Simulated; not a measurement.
# PH2O2 at 3 levels of theory: results, times and hardware

PH2O2 (SMILES [O+]#[PH]O) has 5 atoms, and is taken here with a charge of +1 and with spin multiplicity 1. A run at the CCSD(T)/def2-TZVPP level (132 basis functions) needed 3.6 s, on 2 threads of an Intel Xeon 6975P-C (Granite Rapids). Every run below took under ten seconds.

Neighbour distances: P–O 1.42 to 1.54 Å, P–H 1.40 Å, O–H 0.96 Å. Single points, computed with an electronic-structure code. Hardware for each run: 2 threads of an Intel Xeon 6975P-C (Granite Rapids).
- r²SCAN-D4 (def2-SVP, 56 functions; no search from other starts): 0.36 s; energy −492.34605 hartree, HOMO–LUMO gap 5.63 eV
- HF (STO-3G, 21 functions): 0.06 s; energy −485.40064 hartree

No ratio is drawn from the two times, since the runs differ in settings.

Another geometry was used too. Neighbour distances: P–O 1.44 to 1.53 Å, P–H 1.40 Å, O–H 0.98 Å. Single point, run with an electronic-structure code. Settings: def2-TZVPP (132 functions). CCSD(T) (7 frozen orbitals) took 3.6 s on 2 threads of an Intel Xeon 6975P-C (Granite Rapids). Result: energy −492.07638 hartree, correlation energy −0.64514 hartree.

The CCSD(T)/def2-TZVPP run was launched with `dft run input.yaml --threads 2 --pin off --max-ram 4350MiB --events-out events.jsonl --progress --plain --runs-dir runs`.

Each time is the wall time of a single run on a shared host, where other jobs can slow it. The times of the program are those of a development build of December 2026. Unless noted, its times include a search for a lower state from other starts. The results hold for the settings shown, and need not be converged.
